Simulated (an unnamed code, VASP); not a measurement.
# VBi2: results and run times by method

The system is a crystal of composition VBi2. A relaxation of cell and atoms at the r²SCAN level (6 atoms, 8×8×8 k mesh) finished in 8.5 min in the unnamed code, on 1 thread of an Intel Xeon 6975P-C (Granite Rapids).

Starting cell: 6 atoms, space group I4/mcm, edges of 5.576 Å, angles of 105.5°, 105.5° and 117.8°, 21.89 Å³ per atom. Relaxation of cell and atoms, computed with the unnamed code. Further output: populations. Settings: plane waves to 500 eV with PAW; an 8×8×8 k mesh; spin-polarised. r²SCAN took 8.5 min on 1 thread of an Intel Xeon 6975P-C (Granite Rapids). Result: relaxed volume 24.66 Å³/atom, no gap, net moment 4.97 μB.

Another cell: 6 atoms, space group I4/mcm, edges of 5.298 Å, angles of 105.5°, 105.5° and 117.7°, 18.79 Å³ per atom. Single point with forces and stress, computed with VASP 6.6.1. Settings: plane waves to 500 eV with PAW (Bi_d, V_sv); a 6×6×6 k mesh; no spin polarisation; LDA. Result: no gap, pressure 19.0 GPa.

The r²SCAN run was launched with `dft run input.yaml --threads 1 --pin off --max-ram 2560MiB --backend cpu --events-out ev --progress --plain --runs-dir out`.

Times are wall-clock times, each measured once on a shared host, where other jobs can slow it. The times of the unnamed code are those of a development build of December 2026. With spin, its times can include a search for a lower state. Some runs may not have reached the lowest state. Results belong to these settings; their convergence is not shown here.
